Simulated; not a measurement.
What LDA and CCSD(T) cost for C2H3FOSSi

C2H3FOSSi (SMILES C=C1S[Si]1(O)F) has 9 atoms, and is taken here as neutral and with spin multiplicity 1. A run at the CCSD(T)/def2-TZVPP level (250 basis functions) finished in 2.7 min, on 4 threads of an Arm Neoverse V1. Every run below took under five minutes.

Neighbour distances include: Si–S 2.08 Å, Si–F 1.58 Å, C–S 1.84 Å, Si–O 1.62 Å. Single points, run with an electronic-structure code. Settings: def2-TZVPP (250 functions). Each run used 4 threads of an Arm Neoverse V1.

Method      Energy (hartree)  Correlation energy (hartree)  HOMO–LUMO gap (eV)  Dipole (D)  Wall time  Notes
LDA         −936.59849        –                             4.00                –           1.4 s
revPBE-D4   −940.80894        –                             4.08                –           2.1 s
B97M-V      −940.77292        –                             4.50                –           9.0 s
r²SCAN-D4   −940.83026        –                             4.42                2.12        5.0 s      also forces
HSE06-D4    −940.45173        –                             5.23                –           3.5 s
PBE0-D4     −940.47730        –                             6.01                –           3.3 s
r²SCAN0-D4  −940.78553        –                             6.23                –           5.5 s
PBE-QIDH    −940.26485        –                             –                   –           6.0 s      14 frozen orbitals
MP2         −939.55802        −1.08304                      –                   –           9.5 s      14 frozen orbitals; also forces
RPA@PBE     −940.09752        −1.69673                      –                   –           5.5 s      14 frozen orbitals
CCSD(T)     −939.63358        −1.15860                      –                   –           2.7 min    14 frozen orbitals

With matching settings and hardware, PBE-QIDH took about 4.5 times as long as LDA, RPA@PBE about 4.1 times and CCSD(T) about 120 times. No ratio to LDA is drawn for r²SCAN-D4 or MP2, since the runs differ in settings. MP2 gives 93 % of the correlation energy of CCSD(T).

The CCSD(T) run was launched with:
    dft run in.yaml --threads 4 --pin off --events-out ev --progress --plain --max-ram 10444MiB

Times are wall-clock times, each measured once on a shared host, where other jobs can slow it. The program was a development build of December 2026, and later builds may differ in speed. Unless noted, its times include a search for a lower state from other starts. The results hold for the settings shown, and need not be converged.
